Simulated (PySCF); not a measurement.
# C9H9N: results and run times by method

C9H9N (SMILES CCc1ccc(C#N)cc1) has 19 atoms, and is taken here as neutral and with spin multiplicity 1. An NMR calculation at the B3LYP/pcSseg-1 level (215 basis functions) took 39 s in PySCF, on 1 thread of an Arm Neoverse V1.

Neighbour distances: C–N 1.15 Å, C–C 1.38 to 1.53 Å, C–H 1.08 to 1.09 Å. NMR calculation, computed with PySCF 2.14.0 (with in-house routines). Settings: def2-SVP (185 functions); density fitting. HSE06 took 55 s on 1 thread of an Arm Neoverse V1. Result: mean C shielding 89.8 ppm, mean H shielding 27.45 ppm, HOMO–LUMO gap 5.35 eV.

Neighbour distances: C–N 1.15 Å, C–C 1.38 to 1.53 Å, C–H 1.08 to 1.09 Å. NMR calculation, run with PySCF 2.14.0 (with in-house routines). Settings: pcSseg-1 (215 functions); density fitting; continuum solvent, dimethylsulfoxide. B3LYP took 39 s on 1 thread of an Arm Neoverse V1. Result: mean C shielding 69.2 ppm, mean H shielding 27.24 ppm, HOMO–LUMO gap 5.67 eV.

Times are wall-clock times, each measured once on a shared host, where other jobs can slow it. Results belong to these settings; their convergence is not shown here.
